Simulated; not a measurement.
What PBE and PBE0 cost for C4H6I

C4H6I (SMILES C=C[C](C)I) has 11 atoms, and is taken here as neutral and with spin multiplicity 2. A geometry optimisation at the PBE0-D4/def2-TZVPP level (258 basis functions) took 45 s, on 4 threads of an Intel Xeon Platinum 8488C (Sapphire Rapids). Every run below took under a minute.

Neighbour distances at the start: C–I 2.12 Å, C–C 1.38 to 1.49 Å, C–H 1.10 to 1.11 Å. Geometry optimisations, run with an electronic-structure code. Settings: unrestricted; core potential.

Method   Basis                       Energy (hartree)  Dipole (D)  Wall time  Hardware
PBE-D4   def2-SVP (112 functions)    −453.34659        1.28        18 s       4 threads, Arm Neoverse N1
HF       def2-SVP (112 functions)    −451.46145        1.63        24 s       4 threads, Arm Neoverse N1
PBE0-D4  def2-TZVPP (258 functions)  −453.57356        1.45        45 s       4 threads, Intel Xeon Platinum 8488C (Sapphire Rapids)

No ratio to PBE-D4/def2-SVP is drawn for PBE0-D4/def2-TZVPP, since the runs differ in hardware and settings. ⟨S²⟩ of the unrestricted determinant reaches 0.98, against 0.75 for a pure spin state.

The PBE0-D4/def2-TZVPP run was launched with:
    dft run input.yaml --threads 4 --pin off --max-ram 10240MiB --backend cpu --events-out ev --progress --plain --runs-dir out

Times are wall-clock times, each measured once on a host shared with other jobs, which makes it rough. The program was a development build of December 2026, and later builds may differ in speed. Unless noted, its times include a search for a lower state from other starts. Results belong to these settings; their convergence is not shown here.
